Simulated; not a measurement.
# RuSO3: results and run times by method

RuSO3 has 5 atoms, and is taken here with a charge of +1 and with spin multiplicity 2. A run at the PBE0-D4/def2-TZVP level (170 basis functions) finished in 12 s, on 4 threads of an Arm Neoverse V2, building on an earlier run. Every run below took under a minute.

Neighbour distances: Ru–S 2.10 Å, Ru–O 1.68 Å. Single points, computed with an electronic-structure code. Settings: def2-TZVP (170 functions); unrestricted; no search from other starts; core potential; started from an earlier run. Hardware for each run: 4 threads of an Arm Neoverse V2.

| Method | Energy (hartree) | Wall time |
| --- | --- | --- |
| PBE-D4 | −718.17469 | 7.5 s |
| r²SCAN-D4 | −718.41459 | 21 s |
| PBE0-D4 | −718.04731 | 12 s |

No ratio to PBE-D4 is drawn for r²SCAN-D4 or PBE0-D4, because of a start from an earlier run. ⟨S²⟩ of the unrestricted determinant reaches 0.93, against 0.75 for a pure spin state.

The PBE0-D4 run was launched with `dft run in.yaml --threads 4 --pin off --events-out ev --progress --plain --max-ram 3916MiB`.

Times are wall-clock times, each measured once on a host shared with other jobs, which makes it rough. The times of the program are those of a development build of December 2026. The results hold for the settings shown, and need not be converged.
